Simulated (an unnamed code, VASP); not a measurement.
CuF: results and run times by method

The system is a crystal of composition CuF. A run at the HSE06 level (4 atoms, 9×9×4 k mesh) needed 2.9 min in the unnamed code, on 2 threads of an Arm Neoverse V1.

Cell: 4 atoms, space group P6_3mc, edges of 2.790, 2.790 and 6.721 Å, angles of 90°, 90° and 120°, 11.33 Å³ per atom. Single points with forces and stress, computed with the unnamed code. Settings: no spin polarisation. Each run used 2 threads of an Arm Neoverse V1.

Method  Basis        k mesh   Gap (eV)  Pressure (GPa)  Largest force (eV/Å)  Wall time  Notes
PBE     PAW, 420 eV  12×12×4  0.13      5.7             0.030                 8.2 s      also bands on a path and fields on a grid
r²SCAN  PAW, 500 eV  9×9×4    0.37      0.0             0.001                 6.0 s
HSE06   PAW, 420 eV  9×9×4    1.63      3.7             0.064                 2.9 min    also bands on a path
PBE0    PAW, 420 eV  9×9×4    2.39      3.4             0.061                 3.0 min    also bands on a path and fields on a grid

No ratio to PBE is drawn for r²SCAN, HSE06 or PBE0, since the runs differ in settings.

Starting cell: 4 atoms, space group P6_3mc, edges of 2.864, 2.864 and 6.808 Å, angles of 90°, 90° and 120°, 12.09 Å³ per atom. Relaxations of cell and atoms, computed with VASP 6.6.1. Settings: plane waves to 600 eV with PAW (Cu, F); a 12×12×4 k mesh; no spin polarisation. Hardware for each run: 1 MPI rank on an Intel Xeon 6975P-C (Granite Rapids).

Method  Relaxed volume (Å³/atom)  Gap (eV)
LDA     10.45                     0.12
r²SCAN  11.31                     0.35

The cell relaxes to 11.31 Å³ per atom with r²SCAN, against 10.45 with LDA.

Starting cell: 4 atoms, space group P6_3mc, edges of 2.790, 2.790 and 6.721 Å, angles of 90°, 90° and 120°, 11.33 Å³ per atom. Relaxation of cell and atoms, computed with the unnamed code. Settings: plane waves to 420 eV with PAW; a 6×6×2 k mesh; no spin polarisation. HSE06 took 3.9 min on 2 threads of an Arm Neoverse V1. Result: relaxed volume 12.55 Å³/atom, gap 1.58 eV.

The HSE06 (single point) run was launched with:
    dft run input.yaml --threads 2 --pin off --max-ram 2211MiB --backend cpu --events-out ev --progress --plain --runs-dir out

Each time is the wall time of a single run on a host shared with other jobs, which makes it rough. The times of the unnamed code are those of a development build of December 2026. Gaps are read on the k mesh, which can miss the band edges. Results belong to these settings; their convergence is not shown here.
